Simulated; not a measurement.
# C2H8NSb: results and run times by method

C2H8NSb has 12 atoms, and is taken here with a charge of +1 and with spin multiplicity 2. A run at the PBE0-D4/def2-TZVP level (191 basis functions) needed 1.8 s, on 4 threads of an AMD EPYC 9R45 (Zen 5), building on an earlier run. Every run below took under ten seconds.

Neighbour distances: Sb–N 2.07 Å, C–N 1.45 Å, Sb–H 1.72 to 1.74 Å, C–H 1.10 to 1.11 Å. Single points, run with an electronic-structure code. Settings: def2-TZVP (191 functions); unrestricted; no search from other starts; core potential; started from an earlier run. Each one ran with 4 threads of an AMD EPYC 9R45 (Zen 5).
- PBE-D4: 1.1 s; energy −375.57303 hartree
- r²SCAN-D4: 1.8 s; energy −375.76669 hartree
- PBE0-D4: 1.8 s; energy −375.59894 hartree

No ratio to PBE-D4 is drawn for r²SCAN-D4 or PBE0-D4, because of a start from an earlier run.

The PBE0-D4 run was launched with `dft run in.yaml --threads 4 --pin off --events-out ev --progress --plain --max-ram 3916MiB`.

Times are wall-clock times, each measured once on a host shared with other jobs, which makes it rough. The program was a development build of December 2026, and later builds may differ in speed. The results hold for the settings shown, and need not be converged.
